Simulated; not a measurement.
What PBE0 and CCSD(T) cost for C3H5Mg

C3H5Mg (SMILES C=C[CH2][Mg]) has 9 atoms, and is taken here as neutral and with spin multiplicity 2. A run at the CCSD(T)/def2-SVP level (85 basis functions) finished in 14 s, on 2 threads of an Arm Neoverse V2.

Neighbour distances: Mg–C 2.21 Å, C–C 1.36 to 1.47 Å, C–H 1.10 to 1.11 Å. Single points, run with an electronic-structure code. Settings: unrestricted. Each run used 2 threads of an Arm Neoverse V2.

Method   Basis                       Energy (hartree)  Correlation energy (hartree)  Dipole (D)  Wall time  Notes
PBE0     def2-TZVPD (191 functions)  −317.13126        –                             1.61        6.3 s      also forces
MP2      def2-TZVPP (195 functions)  −316.79455        −0.68516                      –           6.9 s      4 frozen orbitals
CCSD(T)  def2-SVP (85 functions)     −316.40294        −0.49282                      –           14 s       4 frozen orbitals

No ratio to PBE0/def2-TZVPD is drawn for MP2/def2-TZVPP or CCSD(T)/def2-SVP, since the runs differ in settings.

The CCSD(T)/def2-SVP run was launched with:
    dft run input.yaml --threads 2 --pin off --max-ram 4350MiB --events-out events.jsonl --progress --plain --runs-dir runs

Times are wall-clock times, each measured once on a shared host, where other jobs can slow it. The program was a development build of December 2026, and later builds may differ in speed. Unless noted, its times include a search for a lower state from other starts. Results belong to these settings; their convergence is not shown here.
